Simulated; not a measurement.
# WB31As32 at 2 levels of theory: results, times and hardware

The system is a supercell of composition WB31As32 with a charge of +2 per cell. A run at the HSE06 level (64 atoms, 1×1×1 shifted k mesh) needed 63 s, on one NVIDIA GB300 GPU and 8 threads of an Arm Neoverse V2.

Cell: 64 atoms, edges of 9.536 Å, angles of 90°, 13.55 Å³ per atom. Single point with forces, populations and analysis of states, run with an electronic-structure code. Settings: plane waves to 420 eV with PAW; a 1×1×1 shifted k mesh; spin-polarised; symmetry off. HSE06 took 63 s on one NVIDIA GB300 GPU and 8 threads of an Arm Neoverse V2. Result: largest force 0.434 eV/Å.

At one k point in this cell, the results of HSE06 may be off.

Starting cell: 64 atoms, edges of 9.536 Å, angles of 90°, 13.55 Å³ per atom. Its atoms' positions may differ from those above. Relaxation of the atoms, run with an electronic-structure code. Further output: populations. Settings: plane waves to 420 eV with PAW; a 1×1×1 shifted k mesh; spin-polarised; symmetry off. PBEsol took 27 s on one NVIDIA GB300 GPU and 8 threads of an Arm Neoverse V2. Result: gap 0.07 eV, net moment 1.00 μB.

The HSE06 run was launched with `dft run in.yaml --threads 8 --pin off --max-ram 118750MiB --runs-dir r --events-out ev --progress --plain --backend cuda --devices 0,`.

Times are wall-clock times, each measured once on a shared host, where other jobs can slow it. Other jobs may have used the GPU too. The program was a development build of December 2026, and later builds may differ in speed. With spin, its times can include a search for a lower state. Gaps lie between the cell's highest filled and lowest empty level on the k mesh. The results hold for the settings shown, and need not be converged.
